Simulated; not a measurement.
# Timings for C2H2OSn: HF and r²SCAN

C2H2OSn (SMILES O[C]1=[Sn]=[CH]1) has 6 atoms, and is taken here as neutral and with spin multiplicity 1. A run at the r²SCAN-D4/def2-SVP level (78 basis functions) finished in 1.4 s, on 2 threads of an Intel Xeon at 2.7 GHz. Every run below took under ten seconds.

Neighbour distances include: Sn–C 2.12 to 2.13 Å, C–O 1.33 Å, C–C 1.36 Å, O–H 0.97 Å. Single points, run with an electronic-structure code. Each run used 2 threads of an Intel Xeon at 2.7 GHz.

| Method | Basis | Energy (hartree) | Wall time | Notes |
| --- | --- | --- | --- | --- |
| r²SCAN-D4 | def2-SVP (78 functions) | −366.74539 | 1.4 s | no search from other starts; core potential |
| HF | STO-3G (44 functions) | −6112.99995 | 0.51 s |  |

No cost ratio is given, since the runs differ in settings.

The r²SCAN-D4/def2-SVP run was launched with `dft run input.yaml --threads 2 --pin off --max-ram 4350MiB --events-out events.jsonl --progress --plain --runs-dir runs`.

Times are wall-clock times, each measured once on a shared host, where other jobs can slow it. The times of the program are those of a development build of December 2026. Unless noted, its times include a search for a lower state from other starts. Results belong to these settings; their convergence is not shown here.
